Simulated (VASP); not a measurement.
# The cost of calculations on Na4BrCl3

The system is an interface cell of composition Na4BrCl3. A run at the HSE06 level (8 atoms, 4×4×1 k mesh) needed 12 min in VASP, with 1 MPI rank on an Intel Xeon Platinum 8488C (Sapphire Rapids).

Cell: 8 atoms, edges of 3.960, 3.960 and 11.449 Å, angles of 90°. Single points with forces and stress, run with VASP 6.6.1. Settings: plane waves to 400 eV with PAW (Br, Cl, Na_pv); no spin polarisation.
- PBEsol (6×6×2 mesh): 82 s with 1 MPI rank on an Intel Xeon; gap 4.69 eV, largest force 0.001 eV/Å
- HSE06 (4×4×1 mesh; also fields on a grid): 12 min with 1 MPI rank on an Intel Xeon Platinum 8488C (Sapphire Rapids); gap 6.14 eV, largest force 0.005 eV/Å

No cost ratio is given, since the runs differ in hardware and settings. The time of HSE06 includes a first step with PBE, which took 22 s.

Each step of the HSE06 run was launched with `mpirun -np 1 vasp_std > vasp.out`.

Each time is the wall time of a single run on a shared host, where other jobs can slow it. Gaps lie between the cell's highest filled and lowest empty level on the k mesh. The results hold for the settings shown, and need not be converged.
